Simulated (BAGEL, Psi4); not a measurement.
# C2H3BF: results and run times by method

C2H3BF has 7 atoms, and is taken here with a charge of +1 and with spin multiplicity 1. A run at the B3LYP/aug-cc-pVDZ level (119 basis functions) took 9.9 s in BAGEL, on 1 thread of an Arm Neoverse V2. Every run below took under five minutes.

Neighbour distances include: B–F 1.32 Å, C–C 1.30 Å, B–C 1.56 Å, C–H 1.07 to 1.09 Å. Single points, run with Psi4 1.11. Settings: aug-cc-pVDZ (119 functions). Each run used 1 thread of an Intel Xeon Platinum 8375C (Ice Lake).
- BLYP: 33 s; energy −202.28712 hartree, HOMO–LUMO gap 2.25 eV
- revPBE (also forces): 50 s; energy −202.27732 hartree, HOMO–LUMO gap 2.27 eV
- TPSS (also forces): 1.9 min; energy −202.36944 hartree, HOMO–LUMO gap 2.47 eV

No ratio to BLYP is drawn for TPSS, since the runs differ in settings.

The geometry is the same as above. Single points, computed with BAGEL 1.2.2. Settings: aug-cc-pVDZ (119 functions); density fitting with qzvpp-jkfit. Hardware for each run: 1 thread of an Arm Neoverse V2.
- HF: 1.4 s; energy −201.25685 hartree, HOMO–LUMO gap 11.96 eV
- B3LYP: 9.9 s; energy −202.33578 hartree, HOMO–LUMO gap 4.02 eV

No cost ratio is given, because of a very short run.

The B3LYP run was launched with `BAGEL_NUM_THREADS=1 BAGEL input.json > input.out`.

Each time is the wall time of a single run on a shared host, where other jobs can slow it. The results hold for the settings shown, and need not be converged.
